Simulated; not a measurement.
# Timings for WHO2F3: B3LYP and PBE0

WHO2F3 has 7 atoms, and is taken here with a charge of +1 and with spin multiplicity 2. A run at the PBE0/def2-TZVPD level (252 basis functions) took 67 s, on 2 threads of an Arm Neoverse V1. Every run below took under five minutes.

Neighbour distances: W–F 1.86 to 1.87 Å, W–O 1.67 to 1.86 Å, O–H 0.96 Å. Single point, run with an electronic-structure code. Settings: def2-TZVPD (252 functions); unrestricted; core potential. PBE0 took 67 s on 2 threads of an Arm Neoverse V1. Result: energy −517.21718 hartree.

Another geometry was used too. Neighbour distances: W–F 1.93 to 2.03 Å, W–O 1.63 to 1.85 Å, O–H 1.05 Å. The geometry need not be a minimum. Single point with forces, run with an electronic-structure code. Settings: def2-TZVP (201 functions); unrestricted; core potential. B3LYP-D3(BJ) took 29 s on 4 threads of an Intel Xeon at 2.5 GHz. Result: energy −517.66898 hartree.

The PBE0/def2-TZVPD run was launched with `dft run input.yaml --threads 2 --pin off --max-ram 5220MiB --events-out events.jsonl --progress --plain --runs-dir runs`.

Each time is the wall time of a single run on a shared host, where other jobs can slow it. The program was a development build of December 2026, and later builds may differ in speed. Unless noted, its times include a search for a lower state from other starts. The results hold for the settings shown, and need not be converged.
